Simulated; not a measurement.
Timings for Zn16Sn16P33: PBEsol and HSE06

The system is a supercell of composition Zn16Sn16P33 with a charge of −2 per cell. A run at the HSE06 level (65 atoms, 1×1×1 shifted k mesh) needed 54 s, on one NVIDIA GB200 GPU and 8 threads of an Arm Neoverse V2. Every run below took under a minute.

Cell: 65 atoms, edges of 11.244, 11.244 and 11.281 Å, angles of 90°, 21.94 Å³ per atom. Single point with forces, populations and analysis of states, computed with an electronic-structure code. Settings: plane waves to 420 eV with PAW; a 1×1×1 shifted k mesh; spin-polarised; symmetry off. HSE06 took 54 s on one NVIDIA GB200 GPU and 8 threads of an Arm Neoverse V2. Result: largest force 0.464 eV/Å.

At one k point in this cell, the results of HSE06 may be off.

Starting cell: 65 atoms, edges of 11.244, 11.244 and 11.281 Å, angles of 90°, 21.94 Å³ per atom. Its atoms' positions may differ from those above. Relaxation of the atoms, run with an electronic-structure code. Further output: populations. Settings: plane waves to 420 eV with PAW; a 1×1×1 shifted k mesh; spin-polarised; symmetry off. PBEsol took 15 s on one NVIDIA GB200 GPU and 8 threads of an Arm Neoverse V2. Result: gap 0.05 eV, net moment 0.86 μB.

The HSE06 run was launched with:
    dft run in.yaml --threads 8 --pin off --max-ram 118750MiB --runs-dir r --events-out ev --progress --plain --backend cuda --devices 0, --max-vram 170GiB

Each time is the wall time of a single run on a host shared with other jobs, which makes it rough. Other jobs may have used the GPU too. The times of the program are those of a development build of December 2026. With spin, its times can include a search for a lower state. Gaps lie between the cell's highest filled and lowest empty level on the k mesh. Results belong to these settings; their convergence is not shown here.
